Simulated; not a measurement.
# LiAlSi2H3 at 2 levels of theory: results, times and hardware

LiAlSi2H3 has 7 atoms, and is taken here with a charge of −1 and with spin multiplicity 3, which need not be its ground state. A run at the r²SCAN-D4/def2-SVPD level (108 basis functions) finished in 5.7 s, on 2 threads of an Arm Neoverse V1. Every run below took under ten seconds.

Neighbour distances: Si–Si 2.21 Å, Al–Si 2.42 Å, Li–Si 2.71 Å, Li–H 1.36 Å. No bond of normal length joins LiAlSi2H, H and H, which come within 2.18 Å. Single points, computed with an electronic-structure code. Settings: unrestricted. Each one ran with 2 threads of an Arm Neoverse V1.

| Method | Basis | Energy (hartree) | Wall time | Notes |
| --- | --- | --- | --- | --- |
| r²SCAN-D4 | def2-SVPD (108 functions) | −830.23878 | 5.7 s | no search from other starts |
| HF | STO-3G (35 functions) | −818.88512 | 0.96 s |  |

No ratio is drawn from the two times, since the runs differ in settings.

The r²SCAN-D4/def2-SVPD run was launched with `dft run input.yaml --threads 2 --pin off --max-ram 4350MiB --events-out events.jsonl --progress --plain --runs-dir runs`.

Times are wall-clock times, each measured once on a shared host, where other jobs can slow it. The times of the program are those of a development build of December 2026. Unless noted, its times include a search for a lower state from other starts. The results hold for the settings shown, and need not be converged.
